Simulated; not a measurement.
ZrH3S3F: results and run times by method

ZrH3S3F (SMILES [F][Zr]([SH])([SH])[SH]) has 8 atoms, and is taken here as neutral and with spin multiplicity 1. A run at the CCSD(T)/def2-TZVPP level (255 basis functions) needed 5.5 min, on 4 threads of an Arm Neoverse V1. Every run below took under ten minutes.

Neighbour distances: Zr–S 2.42 Å, Zr–F 1.89 Å, S–H 1.35 Å. Single points, computed with an electronic-structure code. Settings: core potential. Hardware for each run: 4 threads of an Arm Neoverse V1.

Method      Basis                       Energy (hartree)  Correlation energy (hartree)  HOMO–LUMO gap (eV)  Dipole (D)  Wall time  Notes
LDA         def2-TZVPP (255 functions)  −1338.73997       –                             3.65                –           1.8 s
BLYP-D4     def2-TZVPP (255 functions)  −1343.58321       –                             3.68                –           3.3 s
B97M-V      def2-TZVPP (255 functions)  −1343.28111       –                             4.26                –           15 s
r²SCAN-D4   def2-TZVPP (255 functions)  −1343.51504       –                             4.14                1.36        8.5 s      also forces
HSE06-D4    def2-TZVPP (255 functions)  −1343.05870       –                             4.90                –           6.0 s
PBE0-D4     def2-TZVPP (255 functions)  −1343.08616       –                             5.67                –           5.5 s
r²SCANh-D4  def2-TZVPP (255 functions)  −1343.48560       –                             4.86                –           8.5 s
PBE-QIDH    def2-TZVPP (255 functions)  −1342.75180       –                             –                   –           9.0 s      16 frozen orbitals
MP2         def2-QZVPP (438 functions)  −1341.93775       −1.26127                      –                   –           21 s       16 frozen orbitals
RPA@PBE     def2-TZVPP (255 functions)  −1342.35786       −1.81226                      –                   –           7.5 s      16 frozen orbitals
CCSD(T)     def2-TZVPP (255 functions)  −1341.87056       −1.23670                      –                   –           5.5 min    16 frozen orbitals

On like hardware and at like settings, PBE-QIDH/def2-TZVPP took about 5.0 times as long as LDA/def2-TZVPP, RPA@PBE/def2-TZVPP about 4.2 times and CCSD(T)/def2-TZVPP about 180 times. No ratio to LDA/def2-TZVPP is drawn for r²SCAN-D4/def2-TZVPP or MP2/def2-QZVPP, since the runs differ in settings.

The CCSD(T)/def2-TZVPP run was launched with:
    dft run in.yaml --threads 4 --pin off --events-out ev --progress --plain --max-ram 10444MiB

Each time is the wall time of a single run on a host shared with other jobs, which makes it rough. The times of the program are those of a development build of December 2026. Unless noted, its times include a search for a lower state from other starts. Results belong to these settings; their convergence is not shown here.
